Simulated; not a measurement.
Timings for CHGeNO: PBE, CCSD(T) and more

CHGeNO has 5 atoms, and is taken here as neutral and with spin multiplicity 1. A run at the CCSD(T)/def2-SVP level (79 basis functions) took 6.0 s, on 1 thread of an Arm Neoverse V2. Every run below took under ten seconds.

Neighbour distances: Ge–N 1.85 Å, C–O 1.17 Å, C–N 1.21 Å, Ge–H 1.59 Å. Single points, run with an electronic-structure code. Settings: def2-SVP (79 functions). Each one ran with 1 thread of an Arm Neoverse V2.

Method   Energy (hartree)  Correlation energy (hartree)  Wall time  Notes
PBE      −2244.80522       –                             1.1 s
SVWN5    −2240.83977       –                             0.78 s
r²SCAN   −2245.20126       –                             3.6 s
HF       −2242.73699       –                             0.72 s
B3LYP    −2245.34303       –                             1.8 s
PBE0-D4  −2244.84964       –                             2.0 s
ωB97M-V  −2245.13407       –                             8.4 s
MP2      −2243.40151       −0.66452                      1.0 s      12 frozen orbitals
CCSD(T)  −2243.43224       −0.69525                      6.0 s      12 frozen orbitals

At the same numerical settings on the same kind of machine, r²SCAN took about 3.3 times as long as PBE, ωB97M-V about 7.6 times and MP2 about as long. No ratio to PBE is drawn for CCSD(T), since the runs differ in settings. MP2 gives 96 % of the correlation energy of CCSD(T).

The CCSD(T) run was launched with:
    dft run in.yaml --threads 1 --pin off --max-ram 3480MiB --events-out events.jsonl --progress --plain --runs-dir runs

Each time is the wall time of a single run on a shared host, where other jobs can slow it. The program was a development build of December 2026, and later builds may differ in speed. Unless noted, its times include a search for a lower state from other starts. The results hold for the settings shown, and need not be converged.
